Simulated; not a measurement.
# C3H10SeSi2: results and run times by method

C3H10SeSi2 (SMILES [SeH][SiH2][SiH]1CCC1) has 16 atoms, and is taken here as neutral and with spin multiplicity 1. A run at the r²SCAN-D4/def2-SVP level (160 basis functions) finished in 3.3 s, on 4 threads of an Arm Neoverse V1. Every run below took under ten seconds.

Neighbour distances include: Si–Se 2.31 Å, Si–Si 2.32 Å, Si–C 1.92 Å, C–C 1.54 Å. Single points, computed with an electronic-structure code. Each one ran with 4 threads of an Arm Neoverse V1.

| Method | Basis | Energy (hartree) | Wall time | Notes |
| --- | --- | --- | --- | --- |
| r²SCAN-D4 | def2-SVP (160 functions) | −3100.18272 | 3.3 s | no search from other starts |
| HF | STO-3G (61 functions) | −3062.85668 | 0.34 s |  |

No ratio is drawn from the two times, since the runs differ in settings.

The r²SCAN-D4/def2-SVP run was launched with `dft run input.yaml --threads 4 --pin off --max-ram 7830MiB --events-out events.jsonl --progress --plain --runs-dir runs`.

Times are wall-clock times, each measured once on a host shared with other jobs, which makes it rough. The times of the program are those of a development build of December 2026. Unless noted, its times include a search for a lower state from other starts. Results belong to these settings; their convergence is not shown here.
